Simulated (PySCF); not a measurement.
# What BP86 and PBE0 cost for C5H4F4O

C5H4F4O (SMILES C=C(OCF)C(F)=C(F)F) has 14 atoms, and is taken here as neutral and with spin multiplicity 1. A TDDFT calculation at the PBE0/def2-SVPD level (247 basis functions) finished in 55 s in PySCF, on 1 thread of an Arm Neoverse V1. Every run below took under a minute.

Neighbour distances: C–F 1.32 to 1.35 Å, C–O 1.36 to 1.39 Å, C–C 1.33 to 1.46 Å, C–H 1.07 to 1.10 Å. TDDFT calculations with polarisability, run with PySCF 2.14.0 (with in-house routines). Settings: density fitting.

| Method | Basis | Lowest singlet excitation (eV) | HOMO–LUMO gap (eV) | Wall time | Hardware | Notes |
| --- | --- | --- | --- | --- | --- | --- |
| BP86 | 6-31G* (148 functions) | 5.65 | 4.03 | 21 s | 1 thread, Arm Neoverse V2 | 3 singlets and 2 triplets; Tamm–Dancoff |
| PBE0 | def2-SVPD (247 functions) | 5.85 | 6.03 | 55 s | 1 thread, Arm Neoverse V1 | 6 singlets and 2 triplets |

No ratio is drawn from the two times, since the runs differ in hardware and settings.

Each time is the wall time of a single run on a shared host, where other jobs can slow it. The results hold for the settings shown, and need not be converged.
